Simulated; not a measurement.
# What r²SCAN and CCSD(T) cost for C4H8GaN

C4H8GaN (SMILES C[CH2][Ga]([CH3])[C]#N) has 14 atoms, and is taken here as neutral and with spin multiplicity 1. A run at the CCSD(T)/def2-SVP level (142 basis functions) needed 17 s, on 2 threads of an Intel Xeon 6975P-C (Granite Rapids). Every run below took under a minute.

Neighbour distances: Ga–C 1.97 to 1.98 Å, C–N 1.16 Å, C–C 1.53 Å, C–H 1.10 to 1.11 Å. Single points, computed with an electronic-structure code. Each run used 2 threads of an Intel Xeon 6975P-C (Granite Rapids).

| Method | Basis | Energy (hartree) | Correlation energy (hartree) | Wall time | Notes |
| --- | --- | --- | --- | --- | --- |
| MP2 | def2-TZVPP (315 functions) | −2135.01074 | −1.09423 | 8.4 s | 14 frozen orbitals |
| CCSD(T) | def2-SVP (142 functions) | −2134.42762 | −0.99845 | 17 s | 14 frozen orbitals |

No cost ratio is given, since the runs differ in settings.

Another geometry was used too. Neighbour distances: Ga–C 2.02 to 2.06 Å, C–N 1.15 Å, C–C 1.53 Å, C–H 1.09 to 1.10 Å. Single point, run with an electronic-structure code. Settings: def2-SVP (142 functions); no search from other starts. r²SCAN-D4 took 1.6 s on 2 threads of an Intel Xeon 6975P-C (Granite Rapids). Result: energy −2136.29324 hartree, HOMO–LUMO gap 4.52 eV.

The CCSD(T)/def2-SVP run was launched with `dft run input.yaml --threads 2 --pin off --max-ram 5220MiB --events-out events.jsonl --progress --plain --runs-dir runs`.

Each time is the wall time of a single run on a host shared with other jobs, which makes it rough. The program was a development build of December 2026, and later builds may differ in speed. Unless noted, its times include a search for a lower state from other starts. Results belong to these settings; their convergence is not shown here.
